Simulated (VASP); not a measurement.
# KPNHO2 at 2 levels of theory: results, times and hardware

The system is a periodic cell of composition KPNHO2. A run at the r²SCAN level (36 atoms, 3×3×3 k mesh) took 21 min in VASP, with 1 MPI rank on an Intel Xeon 6975P-C (Granite Rapids).

Cell: 36 atoms, space group R-3, edges of 8.196 Å, angles of 103.8°, 13.70 Å³ per atom. Single points with forces, stress and field gradients, run with VASP 6.6.1. Settings: plane waves to 520 eV with PAW (H, K_sv, N, O, P); a 3×3×3 k mesh; no spin polarisation.
- PBE: 30 min with 1 MPI rank on an Intel Xeon Platinum 8559C (Emerald Rapids); gap 5.24 eV, pressure 0.1 GPa, largest force 0.012 eV/Å
- r²SCAN: 21 min with 1 MPI rank on an Intel Xeon 6975P-C (Granite Rapids); gap 5.82 eV, pressure −3.9 GPa, largest force 0.735 eV/Å

No cost ratio is given, since the runs differ in hardware and settings. From PBE to r²SCAN the gap goes from 5.24 to 5.82 eV. The time of r²SCAN includes a first step with PBE, which took 5.9 min.

Each step of the r²SCAN run was launched with `mpirun -np 1 vasp_std > vasp.out`.

Times are wall-clock times, each measured once on a shared host, where other jobs can slow it. Gaps are read on the k mesh, which can miss the band edges. Results belong to these settings; their convergence is not shown here.
